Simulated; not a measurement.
# How long does RPA@PBE take for C12H28O3Sn?

C12H28O3Sn has 44 atoms, and is taken here as neutral and with spin multiplicity 1. A run at the RPA@PBE/def2-SVP level (376 basis functions) finished in 5.0 s, on one NVIDIA H100 GPU and 2 threads of an AMD EPYC 7R13 (Zen 3), building on an earlier run.

Neighbour distances include: Sn–O 2.02 Å, C–O 1.44 Å, C–C 1.53 to 1.54 Å, Sn–H 1.73 Å. Single points, run with an electronic-structure code. Settings: no search from other starts; core potential. Each one ran with one NVIDIA H100 GPU and 2 threads of an AMD EPYC 7R13 (Zen 3).
- PBE-D4 (def2-SVP, 376 functions; started from an earlier run): 2.4 s; energy −912.76597 hartree, HOMO–LUMO gap 4.09 eV
- r²SCAN-D4 (def2-TZVP, 683 functions; density fitting; started from an earlier run): 4.2 s; energy −914.12228 hartree, HOMO–LUMO gap 4.61 eV
- PBE0-D4 (def2-SVP, 376 functions; started from an earlier run): 2.7 s; energy −912.86373 hartree, HOMO–LUMO gap 6.60 eV
- PBE0-DH (def2-SVP, 376 functions; 19 frozen orbitals; also forces): 15 s; energy −912.68645 hartree
- MP2 (def2-SVP, 376 functions; 19 frozen orbitals; started from an earlier run): 2.7 s; energy −910.59348 hartree, correlation energy −2.43052 hartree
- RPA@PBE (def2-SVP, 376 functions; 19 frozen orbitals; started from an earlier run): 5.0 s; energy −911.97305 hartree, correlation energy −3.96704 hartree

No ratio to PBE-D4/def2-SVP is drawn for the higher levels, because of different settings or a start from an earlier run.

The RPA@PBE/def2-SVP run was launched with `dft run in.yaml --threads 2 --pin off --events-out ev --progress --plain --max-ram 22528MiB --backend cuda --devices 0, --max-vram 18GiB`.

Times are wall-clock times, each measured once on a shared host, where other jobs can slow it. Other jobs may have used the GPU too. The times of the program are those of a development build of December 2026. Results belong to these settings; their convergence is not shown here.
